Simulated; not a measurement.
# C2H9GaN: results and run times by method

C2H9GaN (SMILES C[NH2+][GaH][CH3]) has 13 atoms, and is taken here with a charge of +1 and with spin multiplicity 1. A run at the CCSD(T)/def2-SVP level (119 basis functions) took 13 s, on 2 threads of an Intel Xeon at 2.7 GHz. Every run below took under a minute.

Neighbour distances include: Ga–N 2.10 Å, Ga–C 1.95 Å, C–N 1.50 Å, Ga–H 1.56 Å. Single points, run with an electronic-structure code. Each run used 2 threads of an Intel Xeon at 2.7 GHz.

| Method | Basis | Energy (hartree) | Correlation energy (hartree) | HOMO–LUMO gap (eV) | Wall time | Notes |
| --- | --- | --- | --- | --- | --- | --- |
| PBE0 | def2-TZVPD (246 functions) | −2060.64485 | – | 7.20 | 11 s | also forces |
| MP2 | def2-TZVPP (267 functions) | −2059.32747 | −0.79607 | – | 6.9 s | 12 frozen orbitals |
| CCSD(T) | def2-SVP (119 functions) | −2058.86899 | −0.73824 | – | 13 s | 12 frozen orbitals |

No ratio to PBE0/def2-TZVPD is drawn for MP2/def2-TZVPP or CCSD(T)/def2-SVP, since the runs differ in settings.

Another geometry was used too. Neighbour distances include: Ga–N 2.20 Å, Ga–C 2.02 Å, C–N 1.48 Å, Ga–H 1.56 Å. Single point, run with an electronic-structure code. Settings: def2-SVP (119 functions); no search from other starts. r²SCAN-D4 took 1.9 s on 2 threads of an Intel Xeon at 2.7 GHz. Result: energy −2060.56571 hartree.

The CCSD(T)/def2-SVP run was launched with `dft run input.yaml --threads 2 --pin off --max-ram 4350MiB --events-out events.jsonl --progress --plain --runs-dir runs`.

Each time is the wall time of a single run on a shared host, where other jobs can slow it. The program was a development build of December 2026, and later builds may differ in speed. Unless noted, its times include a search for a lower state from other starts. The results hold for the settings shown, and need not be converged.
